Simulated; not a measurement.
What PBE and CCSDT(Q) cost for SiPNH

SiPNH has 4 atoms, and is taken here as neutral and with spin multiplicity 2. A run at the CCSDT(Q)/cc-pVDZ level (55 basis functions) finished in 99 s, on 1 thread of an Arm Neoverse V1.

Neighbour distances: P–N 1.64 Å, Si–N 1.58 Å, P–H 1.43 Å. Single points, computed with an electronic-structure code. Settings: cc-pVDZ (55 functions); unrestricted. Each run used 1 thread of an Arm Neoverse V1.

Method    Energy (hartree)  Correlation energy (hartree)  Dipole (D)  Wall time  Notes
PBE       −685.78925        –                             –           1.9 s
r²SCAN    −686.07200        –                             0.75        5.0 s      also forces
HF        −684.66866        –                             –           2.7 s
B3LYP     −686.19202        –                             –           2.5 s
PBE0      −685.83804        –                             0.97        3.0 s      also forces
r²SCANh   −686.06321        –                             –           6.0 s
B2PLYP    −685.84921        –                             –           3.1 s      11 frozen orbitals
RPA@PBE   −685.20862        −0.57499                      –           2.7 s      11 frozen orbitals
CCSD(T)   −686.35480        −0.38684                      –           22 s       11 frozen orbitals; scalar-relativistic
BCCD(T)   −685.05564        −0.38698                      –           12 s       11 frozen orbitals
CCSDT(Q)  −685.05862        −0.38996                      –           99 s       11 frozen orbitals

No ratio to PBE is drawn for the higher levels, because of different settings or searches for a lower state.

The CCSDT(Q) run was launched with:
    dft run in.yaml --threads 1 --pin off --events-out ev --progress --plain --max-ram 2393MiB

Each time is the wall time of a single run on a host shared with other jobs, which makes it rough. The times of the program are those of a development build of December 2026. Unless noted, its times include a search for a lower state from other starts. Results belong to these settings; their convergence is not shown here.
